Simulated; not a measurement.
# The cost of calculations on C3H5ClF2O2S

C3H5ClF2O2S (SMILES CC(C(F)F)S(=O)(=O)Cl) has 14 atoms, and is taken here as neutral and with spin multiplicity 1. A run at the CCSD(T)/def2-SVP level (159 basis functions) needed 81 s, on 4 threads of an Arm Neoverse V1. Every run below took under five minutes.

Neighbour distances include: S–Cl 2.10 Å, S–O 1.44 to 1.45 Å, C–S 1.81 Å, C–F 1.35 Å. Single points, run with an electronic-structure code. Hardware for each run: 4 threads of an Arm Neoverse V1.
- MP2 (def2-TZVPP, 371 functions; 17 frozen orbitals): 18 s; energy −1324.19352 hartree, correlation energy −1.86520 hartree
- CCSD(T) (def2-SVP, 159 functions; 17 frozen orbitals): 81 s; energy −1322.93542 hartree, correlation energy −1.53040 hartree

No ratio is drawn from the two times, since the runs differ in settings.

Another geometry was used too. Neighbour distances include: S–Cl 2.02 Å, S–O 1.42 to 1.43 Å, C–S 1.83 Å, C–F 1.35 Å. Single point, run with an electronic-structure code. Settings: def2-SVP (159 functions); no search from other starts. r²SCAN-D4 took 2.7 s on 4 threads of an Arm Neoverse V1. Result: energy −1324.88986 hartree.

The CCSD(T)/def2-SVP run was launched with `dft run input.yaml --threads 4 --pin off --max-ram 7830MiB --events-out events.jsonl --progress --plain --runs-dir runs`.

Each time is the wall time of a single run on a host shared with other jobs, which makes it rough. The times of the program are those of a development build of December 2026. Unless noted, its times include a search for a lower state from other starts. The results hold for the settings shown, and need not be converged.
